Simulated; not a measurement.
# Timings for BSiH3O2: PBE, CCSD(T) and more

BSiH3O2 has 7 atoms, and is taken here as neutral and with spin multiplicity 1. A run at the CCSD(T)/def2-TZVPP level (177 basis functions) needed 15 s, on 2 threads of an AMD EPYC 9R45 (Zen 5). Every run below took under a minute.

Neighbour distances include: Si–O 2.08 Å, B–Si 1.94 Å, B–O 1.28 to 1.56 Å, Si–H 1.54 Å. Single points, run with an electronic-structure code. Settings: def2-TZVPP (177 functions). Each one ran with 2 threads of an AMD EPYC 9R45 (Zen 5).

| Method | Energy (hartree) | Correlation energy (hartree) | HOMO–LUMO gap (eV) | Wall time | Notes |
| --- | --- | --- | --- | --- | --- |
| PBE-D4 | −466.30065 | – | – | 0.75 s |  |
| r²SCAN-D4 | −466.52071 | – | – | 1.4 s |  |
| B3LYP-D4 | −466.67241 | – | – | 1.1 s |  |
| PBE0-D4 | −466.32291 | – | 4.22 | 1.0 s |  |
| ωB97M-V | −466.56612 | – | – | 2.9 s |  |
| CCSD(T) | −465.86709 | −0.74638 | – | 15 s | 8 frozen orbitals |

With matching settings and hardware, ωB97M-V took about 2.1 times as long as r²SCAN-D4, and CCSD(T) about 11 times.

The CCSD(T) run was launched with `dft run in.yaml --threads 2 --pin off --events-out ev --progress --plain --max-ram 4352MiB`.

Times are wall-clock times, each measured once on a shared host, where other jobs can slow it. The times of the program are those of a development build of December 2026. Unless noted, its times include a search for a lower state from other starts. The results hold for the settings shown, and need not be converged.
